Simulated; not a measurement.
# GeSi2H4F: results and run times by method

GeSi2H4F (SMILES [F][Ge]=[SiH][SiH3]) has 8 atoms, and is taken here as neutral and with spin multiplicity 2. A run at the r²SCAN-D4/def2-SVP level (102 basis functions) finished in 3.3 s, on 2 threads of an Intel Xeon Platinum 8259CL (Cascade Lake). Every run below took under ten seconds.

Neighbour distances: Ge–Si 2.39 Å, Ge–F 1.85 Å, Si–Si 2.31 Å, Si–H 1.47 to 1.49 Å. Single points, run with an electronic-structure code. Settings: unrestricted. Each run used 2 threads of an Intel Xeon Platinum 8259CL (Cascade Lake).
- r²SCAN-D4 (def2-SVP, 102 functions; no search from other starts): 3.3 s; energy −2757.58781 hartree
- HF (STO-3G, 45 functions): 2.2 s; energy −2723.24980 hartree

No cost ratio is given, since the runs differ in settings.

The r²SCAN-D4/def2-SVP run was launched with `dft run input.yaml --threads 2 --pin off --max-ram 4350MiB --events-out events.jsonl --progress --plain --runs-dir runs`.

Each time is the wall time of a single run on a shared host, where other jobs can slow it. The times of the program are those of a development build of December 2026. Unless noted, its times include a search for a lower state from other starts. Results belong to these settings; their convergence is not shown here.
